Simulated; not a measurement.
Timings for CH7BrGe: PBE, CCSD(T) and more

CH7BrGe has 10 atoms, and is taken here as neutral and with spin multiplicity 1. A run at the CCSD(T)/def2-TZVPP level (225 basis functions) needed 23 s, on 8 threads of an Intel Xeon 6975P-C (Granite Rapids). Every run below took under a minute.

Neighbour distances: Ge–Br 2.94 Å, Ge–C 2.25 Å, Ge–H 1.52 to 1.55 Å, C–H 1.09 to 1.23 Å. The geometry comes from a search for a transition state. Single points, computed with an electronic-structure code. Each run used 8 threads of an Intel Xeon 6975P-C (Granite Rapids).

Method     Basis                       Energy (hartree)  Correlation energy (hartree)  HOMO–LUMO gap (eV)  Wall time  Notes
BLYP-D4    def2-TZVPP (225 functions)  −4693.48196       –                             –                   0.70 s
PBE-D4     def2-TZVPP (225 functions)  −4692.66318       –                             –                   0.70 s
B97M-V     def2-TZVPP (225 functions)  −4692.57698       –                             –                   2.4 s
r²SCAN-D4  def2-TZVPP (225 functions)  −4693.37738       –                             –                   1.2 s
HF         STO-3G (48 functions)       −4637.72979       –                             –                   0.15 s
B3LYP-D4   def2-TZVPP (225 functions)  −4693.52112       –                             –                   1.1 s
PBE0-D4    def2-TZVPP (225 functions)  −4692.81731       –                             5.04                1.1 s
ωB97M-V    def2-TZVPP (225 functions)  −4693.11695       –                             –                   2.5 s
B2PLYP     def2-TZVPP (225 functions)  −4692.62313       –                             –                   2.2 s      19 frozen orbitals
MP2        def2-QZVPP (445 functions)  −4691.11028       −1.35454                      –                   9.0 s      19 frozen orbitals
RPA@PBE    def2-TZVPP (225 functions)  −4690.83212       −1.23095                      –                   1.6 s      19 frozen orbitals
CCSD(T)    def2-TZVPP (225 functions)  −4690.48155       −0.82013                      –                   23 s       19 frozen orbitals

On like hardware and at like settings, B2PLYP/def2-TZVPP took about as long as B97M-V/def2-TZVPP, RPA@PBE/def2-TZVPP about 0.68 times as long and CCSD(T)/def2-TZVPP about 9.8 times as long. A ratio under one can come from fewer iterations or a quieter host. No ratio to B97M-V/def2-TZVPP is drawn for MP2/def2-QZVPP, since the runs differ in settings.

The CCSD(T)/def2-TZVPP run was launched with:
    dft run in.yaml --threads 8 --pin off --events-out ev --progress --plain --max-ram 19148MiB

Times are wall-clock times, each measured once on a host shared with other jobs, which makes it rough. The times of the program are those of a development build of December 2026. Unless noted, its times include a search for a lower state from other starts. Results belong to these settings; their convergence is not shown here.
